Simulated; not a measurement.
# What PBE and CCSD(T) cost for C3H9ClO3Zr

C3H9ClO3Zr has 17 atoms, and is taken here as neutral and with spin multiplicity 1. A run at the CCSD(T)/def2-TZVP level (306 basis functions) took 3.9 min, on 8 threads of an Intel Xeon 6975P-C (Granite Rapids). Every run below took under five minutes.

Neighbour distances: Zr–Cl 2.39 Å, Zr–O 1.91 Å, C–O 1.38 Å, C–H 1.10 Å. Single points, run with an electronic-structure code. Settings: core potential.

| Method | Basis | Energy (hartree) | Dipole (D) | Wall time | Hardware | Notes |
| --- | --- | --- | --- | --- | --- | --- |
| LDA | def2-TZVPP | −848.75005 | 3.64 | 3.2 s | 8 threads, AMD EPYC 7R43 (Zen 3) | also forces |
| PBE-D4 | def2-TZVPP | −852.51534 | 3.54 | 4.0 s | 8 threads, AMD EPYC 7R43 (Zen 3) | also forces |
| B97M-V | def2-TZVPP | −852.90744 | 3.47 | 15 s | 8 threads, AMD EPYC 7R43 (Zen 3) | also forces |
| r²SCAN-D4 | def2-TZVPP | −852.89667 | 3.59 | 7.1 s | 8 threads, AMD EPYC 7R43 (Zen 3) | also forces |
| B3LYP-D4 | def2-TZVPP | −853.14752 | 3.55 | 9.8 s | 8 threads, AMD EPYC 7R43 (Zen 3) | also forces |
| PBE0-D4 | def2-TZVPP | −852.53775 | 3.56 | 9.2 s | 8 threads, AMD EPYC 7R43 (Zen 3) | also forces |
| ωB97M-V | def2-TZVPP | −852.83726 | 3.54 | 18 s | 8 threads, AMD EPYC 7R43 (Zen 3) | also forces |
| B2PLYP | def2-TZVPP | −852.61463 | – | 11 s | 8 threads, AMD EPYC 7R43 (Zen 3) |  |
| MP2 | def2-TZVPP | −851.66294 | – | 8.2 s | 8 threads, AMD EPYC 7R43 (Zen 3) |  |
| CCSD(T) | def2-SVP (167 functions) | −850.78378 | – | 81 s | 8 threads, AMD EPYC 7R43 (Zen 3) |  |
| CCSD(T) | def2-TZVP (306 functions) | −851.70848 | – | 3.9 min | 8 threads, Intel Xeon 6975P-C (Granite Rapids) |  |

With matching settings and hardware, r²SCAN-D4/def2-TZVPP took about 1.8 times as long as PBE-D4/def2-TZVPP, and ωB97M-V/def2-TZVPP about 4.6 times. No ratio to PBE-D4/def2-TZVPP is drawn for some of the others, since the runs differ in hardware or settings.

The CCSD(T)/def2-TZVP run was launched with `dft run input.yaml --threads 8 --pin off --max-ram 18432MiB --backend cpu --events-out ev --progress --plain --runs-dir out`.

Each time is the wall time of a single run on a shared host, where other jobs can slow it. The program was a development build of December 2026, and later builds may differ in speed. Unless noted, its times include a search for a lower state from other starts. The results hold for the settings shown, and need not be converged.
